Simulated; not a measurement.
Timings for Al3H9O3: PBE, CCSD(T) and more

Al3H9O3 has 15 atoms, and is taken here as neutral and with spin multiplicity 1. A run at the CCSD(T)/def2-SVP level (141 basis functions) took 14 s, on 4 threads of an AMD EPYC 7B13 (Zen 3), building on an earlier run. Every run below took under a minute.

Neighbour distances: Al–O 1.88 Å, Al–H 1.60 Å, O–H 0.97 to 0.98 Å. Single points, computed with an electronic-structure code. Settings: no search from other starts. Hardware for each run: 4 threads of an AMD EPYC 7B13 (Zen 3).

Method      Basis                      Energy (hartree)  Correlation energy (hartree)  HOMO–LUMO gap (eV)  Dipole (D)  Wall time  Notes
PBE-D4      def2-TZVP (258 functions)  −958.08829        –                             5.61                1.68        3.1 s      started from an earlier run; also forces
B97M-V      def2-TZVP (258 functions)  −958.53359        –                             6.15                –           9.5 s      started from an earlier run
r²SCAN-D4   def2-TZVP (258 functions)  −958.57021        –                             6.42                –           5.5 s      started from an earlier run
HF          6-31G (84 functions)       −955.68579        –                             13.75               –           0.50 s
B3LYP-D4    def2-TZVP (258 functions)  −958.86169        –                             7.28                –           3.9 s      started from an earlier run
PBE0-D4     def2-TZVP (258 functions)  −958.16927        –                             7.71                –           4.3 s      started from an earlier run
r²SCAN0-D4  def2-TZVP (258 functions)  −958.52518        –                             8.21                –           6.5 s      started from an earlier run
MP2         def2-TZVP (258 functions)  −956.96154        −0.97739                      –                   –           3.9 s      18 frozen orbitals; started from an earlier run
RPA@PBE     def2-TZVP (258 functions)  −957.52406        −1.62036                      –                   –           7.0 s      18 frozen orbitals; started from an earlier run
CCSD(T)     def2-SVP (141 functions)   −956.32422        −0.86649                      –                   –           14 s       18 frozen orbitals; started from an earlier run

No ratio to PBE-D4/def2-TZVP is drawn for the higher levels, since the runs differ in settings.

The CCSD(T)/def2-SVP run was launched with:
    dft run in.yaml --threads 4 --pin off --events-out ev --progress --plain --max-ram 4787MiB

Times are wall-clock times, each measured once on a host shared with other jobs, which makes it rough. The times of the program are those of a development build of December 2026. The results hold for the settings shown, and need not be converged.
